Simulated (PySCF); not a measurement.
# C7H7BrOS: results and run times by method

C7H7BrOS (SMILES Cc1cc(C)c(C(=O)Br)s1) has 17 atoms, and is taken here as neutral and with spin multiplicity 1. An NMR calculation at the PBE0/pcSseg-1 level (236 basis functions) needed 57 s in PySCF, on 1 thread of an Arm Neoverse V1. Every run below took under five minutes.

Neighbour distances include: C–Br 1.98 Å, C–S 1.72 to 1.73 Å, C–O 1.19 Å, C–C 1.38 to 1.49 Å. NMR calculations, run with PySCF 2.14.0 (with in-house routines). Settings: pcSseg-1 (236 functions); density fitting. Hardware for each run: 1 thread of an Arm Neoverse V1.

| Method | Mean C shielding (ppm) | Mean H shielding (ppm) | HOMO–LUMO gap (eV) | Wall time | Notes |
| --- | --- | --- | --- | --- | --- |
| PBE | 66.5 | 28.14 | 3.34 | 71 s |  |
| PBE0 | 68.0 | 27.97 | 5.02 | 57 s | continuum solvent, acetonitrile |

No cost ratio is given, since the runs differ in settings.

Each time is the wall time of a single run on a host shared with other jobs, which makes it rough. Results belong to these settings; their convergence is not shown here.
